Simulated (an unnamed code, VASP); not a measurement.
RbAg3S2: results and run times by method

The system is a crystal of composition RbAg3S2. A relaxation of cell and atoms at the r²SCAN+rVV10 level (6 atoms, 6×6×6 k mesh) finished in 3.9 h in VASP, with 1 MPI rank on an Intel Xeon.

Starting cell: 6 atoms, space group Imm2, edges of 5.592 Å, angles of 116.7°, 100.9° and 111.1°, 22.00 Å³ per atom. Relaxation of cell and atoms, run with VASP 6.6.1. Settings: plane waves to 550 eV with PAW (Ag, Rb_sv, S); a 6×6×6 k mesh; no spin polarisation. r²SCAN+rVV10 took 3.9 h with 1 MPI rank on an Intel Xeon. Result: relaxed volume 22.44 Å³/atom, no gap.

The time of r²SCAN+rVV10 includes a first relaxation with PBE, which took 2.0 h.

Starting cell: 6 atoms, space group P1, edges of 5.455, 5.643 and 5.685 Å, angles of 118.5°, 99.5° and 111.9°, 21.57 Å³ per atom. Relaxation of cell and atoms, run with the unnamed code. Further output: fields on a grid. Settings: plane waves to 420 eV with PAW; a 4×4×4 k mesh; no spin polarisation; PBEsol. Result: relaxed volume 24.75 Å³/atom, gap 0.77 eV.

Each step of the r²SCAN+rVV10 run was launched with:
    mpirun -np 1 vasp_std > vasp.out

Times are wall-clock times, each measured once on a shared host, where other jobs can slow it. The unnamed code was a development build of December 2026. Gaps are read on the k mesh, which can miss the band edges. The results hold for the settings shown, and need not be converged.
